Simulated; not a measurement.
What r²SCAN and CCSD(T) cost for C3H6BFO

C3H6BFO (SMILES BC1COC1F) has 12 atoms, and is taken here as neutral and with spin multiplicity 1. A run at the CCSD(T)/def2-SVP level (114 basis functions) finished in 11 s, on 2 threads of an Intel Xeon Platinum 8375C (Ice Lake). Every run below took under a minute.

Neighbour distances include: C–F 1.37 Å, C–O 1.39 to 1.43 Å, C–C 1.53 to 1.54 Å, B–C 1.56 Å. Single points, run with an electronic-structure code. Each run used 2 threads of an Intel Xeon Platinum 8375C (Ice Lake).

Method   Basis                       Energy (hartree)  Correlation energy (hartree)  HOMO–LUMO gap (eV)  Dipole (D)  Wall time  Notes
PBE0     def2-SVPD (174 functions)   −317.21572        –                             6.59                2.74        5.4 s      also forces
MP2      def2-TZVPP (270 functions)  −317.22472        −1.07226                      –                   –           6.3 s      6 frozen orbitals
CCSD(T)  def2-SVP (114 functions)    −316.70439        −0.92415                      –                   –           11 s       6 frozen orbitals

No ratio to PBE0/def2-SVPD is drawn for MP2/def2-TZVPP or CCSD(T)/def2-SVP, since the runs differ in settings.

Another geometry was used too. Neighbour distances include: C–F 1.37 Å, C–O 1.39 to 1.44 Å, C–C 1.54 Å, B–C 1.56 Å. Single point, run with an electronic-structure code. Settings: def2-SVP (114 functions); no search from other starts. r²SCAN-D4 took 1.5 s on 2 threads of an Intel Xeon Platinum 8375C (Ice Lake). Result: energy −317.36626 hartree, HOMO–LUMO gap 4.37 eV.

The CCSD(T)/def2-SVP run was launched with:
    dft run input.yaml --threads 2 --pin off --max-ram 5220MiB --events-out events.jsonl --progress --plain --runs-dir runs

Each time is the wall time of a single run on a host shared with other jobs, which makes it rough. The program was a development build of December 2026, and later builds may differ in speed. Unless noted, its times include a search for a lower state from other starts. Results belong to these settings; their convergence is not shown here.
